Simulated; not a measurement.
Timings for CsPdBr3: PBEsol and r²SCAN

The system is a crystal of composition CsPdBr3. A relaxation of cell and atoms at the r²SCAN+rVV10 level (10 atoms, 4×4×4 k mesh) needed 1.7 min, on 4 threads of an Intel Xeon 6975P-C (Granite Rapids). Every run below took under five minutes.

Starting cell: 10 atoms, space group R-3, edges of 8.730 Å, angles of 48.7°, 34.41 Å³ per atom. Relaxation of cell and atoms, run with an electronic-structure code. Settings: plane waves to 500 eV with PAW; a 4×4×4 k mesh; no spin polarisation. r²SCAN+rVV10 took 1.7 min on 4 threads of an Intel Xeon 6975P-C (Granite Rapids). Result: relaxed volume 34.91 Å³/atom, gap 0.01 eV.

Starting cell: 10 atoms, space group R-3, edges of 8.003 Å, angles of 53°, 30.33 Å³ per atom. Relaxation of cell and atoms, run with an electronic-structure code. Settings: plane waves to 420 eV with PAW; a 4×4×4 k mesh; no spin polarisation. PBEsol took 30 s on 4 threads of an Intel Xeon 6975P-C (Granite Rapids). Result: relaxed volume 34.41 Å³/atom, no gap.

The r²SCAN+rVV10 run was launched with:
    dft run input.yaml --threads 4 --pin off --max-ram 4608MiB --backend cpu --events-out ev --progress --plain --runs-dir out

Times are wall-clock times, each measured once on a shared host, where other jobs can slow it. The times of the program are those of a development build of December 2026. Gaps are read on the k mesh, which can miss the band edges. Results belong to these settings; their convergence is not shown here.
